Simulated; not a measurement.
# What r²SCAN and CCSD(T) cost for C7H6N2

C7H6N2 (SMILES C#Cc1nccnc1C) has 15 atoms, and is taken here as neutral and with spin multiplicity 1. A run at the CCSD(T)/def2-SVP level (156 basis functions) needed 3.4 min, on 2 threads of an Intel Xeon at 2.5 GHz (Skylake/Cascade Lake). Every run below took under five minutes.

Neighbour distances: C–N 1.33 to 1.34 Å, C–C 1.21 to 1.49 Å, C–H 1.07 to 1.10 Å. Single points, computed with an electronic-structure code. Each one ran with 2 threads of an Intel Xeon at 2.5 GHz (Skylake/Cascade Lake).

| Method | Basis | Energy (hartree) | Correlation energy (hartree) | Wall time | Notes |
| --- | --- | --- | --- | --- | --- |
| MP2 | def2-TZVPP (363 functions) | −379.01285 | −1.48449 | 86 s | 9 frozen orbitals |
| CCSD(T) | def2-SVP (156 functions) | −378.42787 | −1.31983 | 3.4 min | 9 frozen orbitals |

No ratio is drawn from the two times, since the runs differ in settings.

Another geometry was used too. Neighbour distances: C–N 1.32 to 1.33 Å, C–C 1.20 to 1.49 Å, C–H 1.05 to 1.09 Å. Single point, computed with an electronic-structure code. Settings: def2-SVP (156 functions); no search from other starts. r²SCAN-D4 took 9.0 s on 2 threads of an Intel Xeon at 2.5 GHz (Skylake/Cascade Lake). Result: energy −379.28125 hartree, HOMO–LUMO gap 3.49 eV.

The CCSD(T)/def2-SVP run was launched with `dft run input.yaml --threads 2 --pin off --max-ram 5220MiB --events-out events.jsonl --progress --plain --runs-dir runs`.

Times are wall-clock times, each measured once on a shared host, where other jobs can slow it. The times of the program are those of a development build of December 2026. Unless noted, its times include a search for a lower state from other starts. Results belong to these settings; their convergence is not shown here.
